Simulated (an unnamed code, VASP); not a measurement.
# RbGaH2: results and run times by method

The system is a crystal of composition RbGaH2. A run at the HSE06 level (16 atoms, 4×4×2 k mesh) took 4.5 min in the unnamed code, on 6 threads of an Intel Xeon Platinum 8488C (Sapphire Rapids).

Cell: 16 atoms, space group Pnma, edges of 7.471, 4.484 and 9.474 Å, angles of 90°, 19.84 Å³ per atom. Single points with forces, stress, DOS, Bader charges, populations and fields on a grid, computed with the unnamed code. Settings: no spin polarisation. Hardware for each run: 6 threads of an Intel Xeon Platinum 8488C (Sapphire Rapids).

| Method | Basis | k mesh | Gap (eV) | Pressure (GPa) | Largest force (eV/Å) | Wall time | Notes |
| --- | --- | --- | --- | --- | --- | --- | --- |
| r²SCAN | PAW (an earlier set), 500 eV | 4×6×4 | 1.76 | 0.0 | 0.005 | 69 s | also bands on a path |
| HSE06 | PAW (an earlier set), 420 eV | 4×4×2 | 2.12 | 0.6 | 0.098 | 4.5 min | also bands on a path |
| PBE0 | PAW (an earlier set), 420 eV | 4×4×2 | 2.78 | 0.6 | 0.096 | 2.5 min |  |

No ratio to r²SCAN is drawn for HSE06 or PBE0, since the runs differ in settings.

Starting cell: 16 atoms, space group Pnma, edges of 7.454, 4.484 and 9.547 Å, angles of 90°, 19.94 Å³ per atom. Relaxation of cell and atoms, computed with the unnamed code. Settings: plane waves to 500 eV with PAW (an earlier set); a 4×6×4 k mesh; no spin polarisation. r²SCAN took 1.9 min on 6 threads of an Intel Xeon Platinum 8488C (Sapphire Rapids). Result: relaxed volume 19.84 Å³/atom, gap 1.76 eV.

Another cell: 16 atoms, space group Pnma, edges of 7.549, 4.541 and 9.668 Å, angles of 90°, 20.71 Å³ per atom. Single point with forces, stress and fields on a grid, run with VASP 6.6.1. Settings: plane waves to 500 eV with PAW (Ga_d, H, Rb_sv); a 4×6×3 k mesh; no spin polarisation; LDA. Result: gap 1.05 eV, pressure −2.9 GPa, largest force 0.224 eV/Å.

The HSE06 run was launched with `dft run input.yaml --threads 6 --pin off --max-ram 14336MiB --backend cpu --events-out ev --progress --plain --runs-dir out`.

Times are wall-clock times, each measured once on a host shared with other jobs, which makes it rough. The times of the unnamed code are those of a development build of December 2026. Gaps are read on the k mesh, which can miss the band edges. Results belong to these settings; their convergence is not shown here.
